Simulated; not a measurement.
# What LDA and CCSD(T) cost for CH7BGaN

CH7BGaN (SMILES BN[CH2][GaH2]) has 11 atoms, and is taken here as neutral and with spin multiplicity 1. A run at the CCSD(T)/def2-TZVPP level (239 basis functions) needed 2.4 min, on 4 threads of an Arm Neoverse V2. Every run below took under five minutes.

Neighbour distances include: Ga–C 1.99 Å, C–N 1.45 Å, B–N 1.38 Å, Ga–H 1.57 Å. Single points, run with an electronic-structure code. Each one ran with 4 threads of an Arm Neoverse V2.

| Method | Basis | Energy (hartree) | Correlation energy (hartree) | HOMO–LUMO gap (eV) | Dipole (D) | Wall time | Notes |
| --- | --- | --- | --- | --- | --- | --- | --- |
| LDA | def2-TZVPP (239 functions) | −2042.63993 | – | 3.31 | – | 1.2 s |  |
| BLYP-D4 | def2-TZVPP (239 functions) | −2046.83982 | – | 3.32 | – | 2.3 s |  |
| B97M-V | def2-TZVPP (239 functions) | −2046.44974 | – | 3.74 | – | 10 s |  |
| r²SCAN-D4 | def2-TZVPP (239 functions) | −2046.72830 | – | 3.90 | 1.85 | 4.9 s | also forces |
| HSE06-D4 | def2-TZVPP (239 functions) | −2046.40475 | – | 4.61 | – | 3.3 s |  |
| PBE0-D4 | def2-TZVPP (239 functions) | −2046.41352 | – | 5.37 | – | 3.1 s |  |
| r²SCANh-D4 | def2-TZVPP (239 functions) | −2046.71306 | – | 4.61 | – | 4.9 s |  |
| PBE-QIDH | def2-TZVPP (239 functions) | −2046.05307 | – | – | – | 5.5 s | 12 frozen orbitals |
| MP2 | def2-QZVPP (470 functions) | −2045.42190 | −1.00569 | – | – | 25 s | 12 frozen orbitals |
| RPA@PBE | def2-TZVPP (239 functions) | −2045.52132 | −1.21166 | – | – | 5.5 s | 12 frozen orbitals |
| CCSD(T) | def2-TZVPP (239 functions) | −2045.15989 | −0.79025 | – | – | 2.4 min | 12 frozen orbitals |

On like hardware and at like settings, PBE-QIDH/def2-TZVPP took about 4.4 times as long as LDA/def2-TZVPP, RPA@PBE/def2-TZVPP about 4.4 times and CCSD(T)/def2-TZVPP about 120 times. No ratio to LDA/def2-TZVPP is drawn for r²SCAN-D4/def2-TZVPP or MP2/def2-QZVPP, since the runs differ in settings.

The CCSD(T)/def2-TZVPP run was launched with `dft run in.yaml --threads 4 --pin off --events-out ev --progress --plain --max-ram 10444MiB`.

Times are wall-clock times, each measured once on a shared host, where other jobs can slow it. The times of the program are those of a development build of December 2026. Unless noted, its times include a search for a lower state from other starts. The results hold for the settings shown, and need not be converged.
